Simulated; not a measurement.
# Timings for C4H6S: PBE, CCSD(T) and more

C4H6S (SMILES C=C=C(C)S) has 11 atoms, and is taken here as neutral and with spin multiplicity 1. A run at the CCSD(T)/def2-TZVPP level (250 basis functions) finished in 99 s, on 4 threads of an Arm Neoverse V2. Every run below took under five minutes.

Neighbour distances: C–S 1.77 Å, C–C 1.30 to 1.50 Å, S–H 1.34 Å, C–H 1.09 Å. Single points, computed with an electronic-structure code. Each run used 4 threads of an Arm Neoverse V2.

| Method | Basis | Energy (hartree) | Correlation energy (hartree) | HOMO–LUMO gap (eV) | Dipole (D) | Wall time | Notes |
| --- | --- | --- | --- | --- | --- | --- | --- |
| PBE-D4 | def2-TZVPP (250 functions) | −553.86309 | – | 3.94 | 0.79 | 2.1 s | also forces |
| r²SCAN-D4 | def2-TZVPP (250 functions) | −554.11414 | – | 4.34 | 0.85 | 3.7 s | also forces |
| PBE0-D4 | def2-TZVPP (250 functions) | −553.91002 | – | 6.04 | – | 2.2 s |  |
| ωB97M-V | def2-TZVPP (250 functions) | −554.13588 | – | 10.24 | 0.88 | 9.0 s | also forces |
| ωB97X-V | def2-TZVPP (250 functions) | −554.12605 | – | 10.51 | – | 6.0 s |  |
| B2PLYP | def2-TZVPP (250 functions) | −553.96347 | – | – | – | 4.6 s | 9 frozen orbitals |
| MP2 | def2-QZVPP (478 functions) | −553.39907 | −0.87985 | – | – | 16 s | 9 frozen orbitals |
| CCSD(T) | def2-TZVPP (250 functions) | −553.41270 | −0.91155 | – | – | 99 s | 9 frozen orbitals |

At the same numerical settings on the same kind of machine, r²SCAN-D4/def2-TZVPP took about 1.7 times as long as PBE-D4/def2-TZVPP, and ωB97M-V/def2-TZVPP about 4.3 times. No ratio to PBE-D4/def2-TZVPP is drawn for the other higher levels, since the runs differ in settings.

The CCSD(T)/def2-TZVPP run was launched with `dft run in.yaml --threads 4 --pin off --events-out ev --progress --plain --max-ram 10444MiB`.

Times are wall-clock times, each measured once on a shared host, where other jobs can slow it. The times of the program are those of a development build of December 2026. Unless noted, its times include a search for a lower state from other starts. Results belong to these settings; their convergence is not shown here.
